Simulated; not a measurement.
# Timings for AuAg3S2: PBEsol and r²SCAN

The system is a crystal of composition AuAg3S2. A relaxation of cell and atoms at the r²SCAN+rVV10 level (6 atoms, 8×8×8 k mesh) needed 3.3 min, on 2 threads of an Arm Neoverse V1. Every run below took under five minutes.

Starting cell: 6 atoms, space group Immm, edges of 6.586 Å, angles of 148.4°, 132.4° and 58.3°, 18.30 Å³ per atom. Relaxation of cell and atoms, run with an electronic-structure code. Settings: plane waves to 500 eV with PAW; an 8×8×8 k mesh; no spin polarisation. r²SCAN+rVV10 took 3.3 min on 2 threads of an Arm Neoverse V1. Result: relaxed volume 18.73 Å³/atom, no gap.

Starting cell: 6 atoms, space group P1, edges of 6.601, 6.537 and 6.586 Å, angles of 148.2°, 131.9° and 58.6°, 18.47 Å³ per atom. Relaxation of cell and atoms, run with an electronic-structure code. Settings: plane waves to 420 eV with PAW; a 6×6×6 k mesh; no spin polarisation. PBEsol took 3.4 min on 2 threads of an Arm Neoverse V1. Result: relaxed volume 18.29 Å³/atom, no gap.

The r²SCAN+rVV10 run was launched with `dft run input.yaml --threads 2 --pin off --max-ram 2211MiB --backend cpu --events-out ev --progress --plain --runs-dir out`.

Times are wall-clock times, each measured once on a host shared with other jobs, which makes it rough. The times of the program are those of a development build of December 2026. Results belong to these settings; their convergence is not shown here.
